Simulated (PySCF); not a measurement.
# C5H10N2: results and run times by method

C5H10N2 (SMILES CN=CC1CC1N) has 17 atoms, and is taken here as neutral and with spin multiplicity 1. An NMR calculation at the PBE0/pcSseg-1 level (169 basis functions) needed 29 s in PySCF, on 1 thread of an Intel Xeon Platinum 8259CL (Cascade Lake). Every run below took under five minutes.

Neighbour distances: C–N 1.26 to 1.44 Å, C–C 1.48 to 1.51 Å, N–H 1.01 Å, C–H 1.08 to 1.09 Å. NMR calculations, computed with PySCF 2.14.0 (with in-house routines). Settings: density fitting. Each run used 1 thread of an Intel Xeon Platinum 8259CL (Cascade Lake).

| Method | Basis | Mean C shielding (ppm) | Mean H shielding (ppm) | HOMO–LUMO gap (eV) | Wall time | Notes |
| --- | --- | --- | --- | --- | --- | --- |
| BLYP | Sadlej pVTZ (258 functions) | 131.9 | 29.12 | 4.01 | 2.0 min |  |
| PBE0 | pcSseg-1 (169 functions) | 129.3 | 29.20 | 6.48 | 29 s | also field gradients |

No ratio is drawn from the two times, since the runs differ in settings.

Times are wall-clock times, each measured once on a shared host, where other jobs can slow it. Results belong to these settings; their convergence is not shown here.
